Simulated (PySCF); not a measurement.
# Timings for C2Cl3F: CAM-B3LYP and B3LYP

C2Cl3F (SMILES FC(Cl)=C(Cl)Cl) has 6 atoms, and is taken here as neutral and with spin multiplicity 1. An NMR calculation at the B3LYP/pcSseg-1 level (123 basis functions) took 7.0 s in PySCF, on 1 thread of an Arm Neoverse V2. Every run below took under ten seconds.

Neighbour distances: C–Cl 1.71 to 1.72 Å, C–F 1.34 Å, C–C 1.34 Å. TDDFT calculation with polarisability, run with PySCF 2.14.0 (with in-house routines). Settings: def2-SVPD (144 functions); density fitting. CAM-B3LYP (4 singlets; Tamm–Dancoff) took 8.6 s on 1 thread of an Arm Neoverse V2. Result: lowest singlet excitation 5.63 eV, HOMO–LUMO gap 9.09 eV.

The geometry is the same as above. NMR calculation, run with PySCF 2.14.0 (with in-house routines). Settings: pcSseg-1 (123 functions); density fitting. B3LYP took 7.0 s on 1 thread of an Arm Neoverse V2. Result: mean C shielding 35.6 ppm, HOMO–LUMO gap 6.33 eV.

Times are wall-clock times, each measured once on a host shared with other jobs, which makes it rough. The results hold for the settings shown, and need not be converged.
